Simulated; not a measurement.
# W19Se36 at 3 levels of theory: results, times and hardware

The system is a supercell of composition W19Se36 with a charge of +4 per cell. A run at the HSE06 level (55 atoms, 1×1×1 shifted k mesh) finished in 62 s, on one NVIDIA H100 GPU and 2 threads of an AMD EPYC 7R13 (Zen 3), building on an earlier run. Every run below took under five minutes.

Cell: 55 atoms, edges of 9.750, 9.750 and 12.826 Å, angles of 90°, 90° and 120°, 19.20 Å³ per atom. Single points with forces, computed with an electronic-structure code. Settings: a 1×1×1 shifted k mesh; no spin polarisation. Hardware for each run: one NVIDIA H100 GPU and 2 threads of an AMD EPYC 7R13 (Zen 3).

| Method | Basis | Gap (eV) | Largest force (eV/Å) | Wall time | Notes |
| --- | --- | --- | --- | --- | --- |
| PBE | PAW (an earlier set), 550 eV | 0.09 | 0.022 | 4.4 s |  |
| r²SCAN | PAW (an earlier set), 500 eV | 0.23 | 0.419 | 5.6 s |  |
| HSE06 | PAW (an earlier set), 420 eV | – | 0.612 | 62 s | started from an earlier run; also populations and analysis of states |

No ratio to PBE is drawn for r²SCAN or HSE06, since the runs differ in settings. At one k point in this cell, the results of HSE06 may be off.

Each time is the wall time of a single run on a host shared with other jobs, which makes it rough. Other jobs may have used the GPU too. The times of the program are those of a development build of December 2026. Gaps lie between the cell's highest filled and lowest empty level on the k mesh. The 1×1×1 mesh is coarse, and a denser one would cost more. The results hold for the settings shown, and need not be converged.
